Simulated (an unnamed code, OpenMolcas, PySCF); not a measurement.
# How long does CCSD(T) take for CH5GaO2?

CH5GaO2 (SMILES [CH3][Ga]([OH])[OH]) has 9 atoms, and is taken here as neutral and with spin multiplicity 1. A run at the CCSD(T)/def2-TZVPP level (211 basis functions) took 51 s in the unnamed code, on 4 threads of an Intel Xeon Platinum 8488C (Sapphire Rapids).

Neighbour distances: Ga–O 1.79 Å, Ga–C 1.94 Å, O–H 0.96 Å, C–H 1.09 Å. Single points, run with the unnamed code. Hardware for each run: 4 threads of an Intel Xeon Platinum 8488C (Sapphire Rapids).

| Method | Basis | Energy (hartree) | Correlation energy (hartree) | HOMO–LUMO gap (eV) | Dipole (D) | Wall time | Notes |
| --- | --- | --- | --- | --- | --- | --- | --- |
| LDA | def2-TZVPP (211 functions) | −2112.08229 | – | 5.72 | – | 0.80 s |  |
| revPBE-D4 | def2-TZVPP (211 functions) | −2116.38681 | – | 5.75 | – | 1.1 s |  |
| B97M-V | def2-TZVPP (211 functions) | −2116.15722 | – | 6.27 | – | 3.9 s |  |
| r²SCAN-D4 | def2-TZVPP (211 functions) | −2116.46901 | – | 6.54 | 0.53 | 2.6 s | also forces |
| HF | cc-pVDZ (94 functions) | −2113.79377 | – | – | 0.77 | 0.80 s | also forces |
| HSE06-D4 | def2-TZVPP (211 functions) | −2116.10484 | – | 7.52 | – | 2.1 s |  |
| PBE0-D4 | def2-TZVPP (211 functions) | −2116.11486 | – | 8.30 | – | 1.8 s |  |
| r²SCAN0-D4 | def2-TZVPP (211 functions) | −2116.41473 | – | 8.87 | – | 2.3 s |  |
| B2PLYP | def2-TZVPP (211 functions) | −2116.07993 | – | – | – | 2.9 s | 12 frozen orbitals |
| MP2 | def2-QZVPP (410 functions) | −2115.15634 | −1.19546 | – | – | 14 s | 12 frozen orbitals |
| RPA@PBE | def2-TZVPP (211 functions) | −2115.23072 | −1.38486 | – | – | 4.0 s | 12 frozen orbitals |
| CCSD(T) | def2-TZVPP (211 functions) | −2114.85109 | −0.94023 | – | – | 51 s | 12 frozen orbitals |

On like hardware and at like settings, B2PLYP/def2-TZVPP took about 2.5 times as long as revPBE-D4/def2-TZVPP, RPA@PBE/def2-TZVPP about 3.5 times and CCSD(T)/def2-TZVPP about 44 times. No ratio to revPBE-D4/def2-TZVPP is drawn for r²SCAN-D4/def2-TZVPP or MP2/def2-QZVPP, since the runs differ in settings.

Neighbour distances: Ga–O 1.79 Å, Ga–C 1.94 Å, O–H 0.96 Å, C–H 1.09 Å. Single points, run with PySCF 2.14.0.

| Method | Basis | Energy (hartree) | Correlation energy (hartree) | HOMO–LUMO gap (eV) | Dipole (D) | Hardware | Notes |
| --- | --- | --- | --- | --- | --- | --- | --- |
| PBE | cc-pVDZ (94 functions) | −2115.93779 | – | 5.65 | 0.77 | 1 thread, Arm Neoverse V2 |  |
| r²SCAN | cc-pVDZ (94 functions) | −2116.34275 | – | 6.50 | 0.74 | 1 thread, Arm Neoverse V2 |  |
| B3LYP | cc-pVDZ (94 functions) | −2116.50108 | – | 7.65 | 0.74 | 1 thread, Arm Neoverse V2 |  |
| B2PLYP | cc-pVDZ (94 functions) | −2115.86749 | – | – | – | 1 thread, Arm Neoverse V2 | 12 frozen orbitals |
| MP2 | pcseg-1 (94 functions) | −2114.11824 | −0.61176 | – | – | 1 thread, Intel Xeon at 2.7 GHz | 12 frozen orbitals; also forces |
| CCSD(T) | cc-pVDZ (94 functions) | −2114.45250 | −0.65871 | – | – | 1 thread, Arm Neoverse V2 | 12 frozen orbitals |

The geometry is the same as just above. Single points, computed with OpenMolcas 26.06. Settings: cc-pVDZ (94 functions). Each one ran with 1 thread of an Intel Xeon Platinum 8259CL (Cascade Lake).

| Method | Energy (hartree) | Correlation energy (hartree) | HOMO–LUMO gap (eV) | Dipole (D) | Notes |
| --- | --- | --- | --- | --- | --- |
| PBE | −2115.93778 | – | 5.65 | 0.77 | also forces |
| r²SCAN | −2116.34267 | – | 6.50 | 0.74 | also forces |
| HF | −2113.79379 | – | 14.96 | 0.77 | also forces |
| PBE0 | −2115.98913 | – | 8.33 | 0.73 | also forces |
| B2PLYP | −2115.86749 | – | – | – | 12 frozen orbitals |
| MP2 | −2114.40761 | −0.61382 | – | – | 12 frozen orbitals |
| CCSD(T) | −2114.45250 | −0.65871 | – | – | 12 frozen orbitals |

MP2 gives 93 % of the correlation energy of CCSD(T).

Neighbour distances at the start: Ga–O 1.74 to 1.75 Å, Ga–C 2.02 Å, O–H 0.95 to 0.96 Å, C–H 1.09 Å. Geometry optimisation, run with the unnamed code. Settings: def2-TZVP (171 functions). PBE0-D4 took 35 s on one NVIDIA H100 GPU and 2 threads of an AMD EPYC 7R13 (Zen 3). Result: energy −2116.11102 hartree, dipole 2.28 D.

The CCSD(T)/def2-TZVPP run was launched with `dft run in.yaml --threads 4 --pin off --events-out ev --progress --plain --max-ram 10444MiB`.

Times are wall-clock times, each measured once on a shared host, where other jobs can slow it. Other jobs may have used the GPU too. The times of the unnamed code are those of a development build of December 2026. Unless noted, its times include a search for a lower state from other starts. The results hold for the settings shown, and need not be converged.
